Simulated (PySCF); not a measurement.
# How long does PBE0 take for C2H5FO2Si?

C2H5FO2Si (SMILES O[SiH2]OC=CF) has 11 atoms, and is taken here as neutral and with spin multiplicity 1. A TDDFT calculation at the PBE0/def2-SVPD level (173 basis functions) finished in 7.7 s in PySCF, on 1 thread of an AMD EPYC 9R45 (Zen 5).

Neighbour distances include: Si–O 1.62 to 1.64 Å, C–F 1.35 Å, C–O 1.34 Å, C–C 1.32 Å. TDDFT calculations with polarisability, computed with PySCF 2.14.0 (with in-house routines). Settings: density fitting. Hardware for each run: 1 thread of an AMD EPYC 9R45 (Zen 5).

| Method | Basis | Lowest singlet excitation (eV) | HOMO–LUMO gap (eV) | Wall time | Notes |
| --- | --- | --- | --- | --- | --- |
| KT2 | ANO-RCC-VDZP (113 functions) | 4.88 | 4.77 | 22 s | 1 singlet and 2 triplets |
| PBE0 | def2-SVPD (173 functions) | 5.91 | 6.84 | 7.7 s | 6 singlets and 2 triplets |

No ratio is drawn from the two times, since the runs differ in settings.

Each time is the wall time of a single run on a host shared with other jobs, which makes it rough. Results belong to these settings; their convergence is not shown here.
